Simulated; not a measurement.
# What r²SCAN and HSE06 cost for NiSe2

The system is a crystal of composition NiSe2. A run at the HSE06 level (6 atoms, 6×6×2 k mesh) finished in 66 s, on 4 threads of an Arm Neoverse V1.

Cell: 6 atoms, space group P6_3/mmc, edges of 3.476, 3.476 and 10.858 Å, angles of 90°, 90° and 120°, 18.94 Å³ per atom. Single points with forces and stress, computed with an electronic-structure code. Settings: a 6×6×2 k mesh; no spin polarisation. Each one ran with 4 threads of an Arm Neoverse V1.
- r²SCAN (plane waves to 500 eV with PAW; also fields on a grid): 6.9 s; no gap, pressure 1.2 GPa, largest force 0.072 eV/Å
- HSE06 (plane waves to 420 eV with PAW): 66 s; no gap, pressure 0.1 GPa, largest force 0.618 eV/Å

No cost ratio is given, since the runs differ in settings.

The HSE06 run was launched with `dft run input.yaml --threads 4 --pin off --max-ram 4608MiB --backend cpu --events-out ev --progress --plain --runs-dir out`.

Each time is the wall time of a single run on a host shared with other jobs, which makes it rough. The times of the program are those of a development build of December 2026. The results hold for the settings shown, and need not be converged.
